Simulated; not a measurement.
# Timings for C2H8AlFSi: MP2 and CCSD(T)

C2H8AlFSi (SMILES F[CH2][AlH][CH2][SiH3]) has 13 atoms, and is taken here as neutral and with spin multiplicity 1. A run at the CCSD(T)/def2-SVP level (118 basis functions) needed 22 s, on 2 threads of an Intel Xeon at 2.5 GHz (Skylake/Cascade Lake). Every run below took under a minute.

Neighbour distances include: Si–C 1.89 Å, Al–C 1.96 to 1.99 Å, C–F 1.40 Å, Si–H 1.49 to 1.50 Å. Single points, computed with an electronic-structure code. Each one ran with 2 threads of an Intel Xeon at 2.5 GHz (Skylake/Cascade Lake).
- MP2 (def2-TZVPP, 289 functions; 13 frozen orbitals): 20 s; energy −711.56426 hartree, correlation energy −0.80457 hartree
- CCSD(T) (def2-SVP, 118 functions; 13 frozen orbitals): 22 s; energy −711.07094 hartree, correlation energy −0.71327 hartree

No cost ratio is given, since the runs differ in settings.

The CCSD(T)/def2-SVP run was launched with `dft run input.yaml --threads 2 --pin off --max-ram 5220MiB --events-out events.jsonl --progress --plain --runs-dir runs`.

Each time is the wall time of a single run on a host shared with other jobs, which makes it rough. The program was a development build of December 2026, and later builds may differ in speed. Unless noted, its times include a search for a lower state from other starts. The results hold for the settings shown, and need not be converged.
